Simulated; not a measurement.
# InSiNH5Cl3: results and run times by method

InSiNH5Cl3 (SMILES [NH3+][In-]([Cl])([Cl])[SiH2]Cl) has 11 atoms, and is taken here as neutral and with spin multiplicity 1. A run at the CCSD(T)/def2-SVP level (137 basis functions) finished in 35 s, on 2 threads of an Arm Neoverse V2.

Neighbour distances include: In–Cl 2.38 Å, In–Si 2.56 Å, In–N 2.31 Å, Si–Cl 2.11 Å. Single points, computed with an electronic-structure code. Settings: core potential. Hardware for each run: 2 threads of an Arm Neoverse V2.
- MP2 (def2-TZVPP, 319 functions; 25 frozen orbitals): 16 s; energy −1915.49082 hartree, correlation energy −1.19972 hartree
- CCSD(T) (def2-SVP, 137 functions; 25 frozen orbitals): 35 s; energy −1914.49272 hartree, correlation energy −0.84902 hartree

No ratio is drawn from the two times, since the runs differ in settings.

Another geometry was used too. Neighbour distances include: In–Cl 2.34 to 2.35 Å, In–Si 2.59 Å, In–N 2.50 Å, Si–Cl 2.01 Å. Single point, computed with an electronic-structure code. Settings: def2-SVP (137 functions); no search from other starts; core potential. r²SCAN-D4 took 3.6 s on 2 threads of an Arm Neoverse V2. Result: energy −1917.53813 hartree, HOMO–LUMO gap 5.07 eV.

The CCSD(T)/def2-SVP run was launched with `dft run input.yaml --threads 2 --pin off --max-ram 6090MiB --events-out events.jsonl --progress --plain --runs-dir runs`.

Times are wall-clock times, each measured once on a host shared with other jobs, which makes it rough. The times of the program are those of a development build of December 2026. Unless noted, its times include a search for a lower state from other starts. The results hold for the settings shown, and need not be converged.
